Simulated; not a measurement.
# What PBE0 and CCSD(T) cost for Ga2BSiH2F

Ga2BSiH2F (SMILES F[B]1[SiH]2[GaH][Ga]12) has 7 atoms, and is taken here as neutral and with spin multiplicity 1. A run at the CCSD(T)/def2-SVP level (120 basis functions) took 18 s, on 2 threads of an Intel Xeon Platinum 8259CL (Cascade Lake). Every run below took under a minute.

Neighbour distances include: Ga–Ga 2.39 Å, Ga–Si 2.34 to 2.66 Å, Ga–B 2.06 Å, B–Si 1.95 Å. Single points, computed with an electronic-structure code. Each run used 2 threads of an Intel Xeon Platinum 8259CL (Cascade Lake).
- PBE0 (def2-TZVPD, 246 functions; also forces): 16 s; energy −4264.41228 hartree, HOMO–LUMO gap 3.31 eV, dipole 1.75 D
- MP2 (def2-TZVPP, 228 functions; 25 frozen orbitals): 11 s; energy −4261.66812 hartree, correlation energy −0.91251 hartree
- CCSD(T) (def2-SVP, 120 functions; 25 frozen orbitals): 18 s; energy −4260.82684 hartree, correlation energy −0.82313 hartree

No ratio to PBE0/def2-TZVPD is drawn for MP2/def2-TZVPP or CCSD(T)/def2-SVP, since the runs differ in settings.

The CCSD(T)/def2-SVP run was launched with `dft run input.yaml --threads 2 --pin off --max-ram 4350MiB --events-out events.jsonl --progress --plain --runs-dir runs`.

Each time is the wall time of a single run on a shared host, where other jobs can slow it. The times of the program are those of a development build of December 2026. Unless noted, its times include a search for a lower state from other starts. The results hold for the settings shown, and need not be converged.
